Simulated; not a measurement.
# Timings for C3H3FOS: LDA, CCSD(T) and more

C3H3FOS (SMILES FC1CC(=S)O1) has 9 atoms, and is taken here as neutral and with spin multiplicity 1. A run at the CCSD(T)/def2-TZVPP level (239 basis functions) finished in 2.0 min, on 4 threads of an AMD EPYC 7B13 (Zen 3).

Neighbour distances include: C–S 1.60 Å, C–F 1.35 Å, C–O 1.36 to 1.43 Å, C–C 1.51 to 1.52 Å. Single points, computed with an electronic-structure code. Each one ran with 4 threads of an AMD EPYC 7B13 (Zen 3).

| Method | Basis | Energy (hartree) | Correlation energy (hartree) | HOMO–LUMO gap (eV) | Dipole (D) | Wall time | Notes |
| --- | --- | --- | --- | --- | --- | --- | --- |
| LDA | def2-TZVPP (239 functions) | −685.89556 | – | 3.09 | – | 1.3 s |  |
| BLYP-D4 | def2-TZVPP (239 functions) | −689.43238 | – | 3.11 | – | 1.8 s |  |
| B97M-V | def2-TZVPP (239 functions) | −689.32499 | – | 3.63 | – | 5.5 s |  |
| r²SCAN-D4 | def2-TZVPP (239 functions) | −689.31221 | – | 3.52 | 3.28 | 3.5 s | also forces |
| HSE06-D4 | def2-TZVPP (239 functions) | −689.01595 | – | 4.48 | – | 2.7 s |  |
| PBE0-D4 | def2-TZVPP (239 functions) | −689.03703 | – | 5.27 | – | 2.5 s |  |
| ωB97X-V | def2-TZVPP (239 functions) | −689.32772 | – | 9.83 | – | 5.5 s |  |
| PBE-QIDH | def2-TZVPP (239 functions) | −688.89977 | – | – | – | 4.8 s | 10 frozen orbitals |
| MP2 | def2-QZVPP (445 functions) | −688.50970 | −1.21479 | – | – | 19 s | 10 frozen orbitals |
| RPA@PBE | def2-TZVPP (239 functions) | −688.95779 | −1.76103 | – | – | 4.7 s | 10 frozen orbitals |
| CCSD(T) | def2-TZVPP (239 functions) | −688.47508 | −1.20378 | – | – | 2.0 min | 10 frozen orbitals |

With matching settings and hardware, PBE-QIDH/def2-TZVPP took about 3.8 times as long as LDA/def2-TZVPP, RPA@PBE/def2-TZVPP about 3.7 times and CCSD(T)/def2-TZVPP about 96 times. No ratio to LDA/def2-TZVPP is drawn for r²SCAN-D4/def2-TZVPP or MP2/def2-QZVPP, since the runs differ in settings.

The CCSD(T)/def2-TZVPP run was launched with `dft run in.yaml --threads 4 --pin off --events-out ev --progress --plain --max-ram 10444MiB`.

Each time is the wall time of a single run on a shared host, where other jobs can slow it. The times of the program are those of a development build of December 2026. Unless noted, its times include a search for a lower state from other starts. The results hold for the settings shown, and need not be converged.
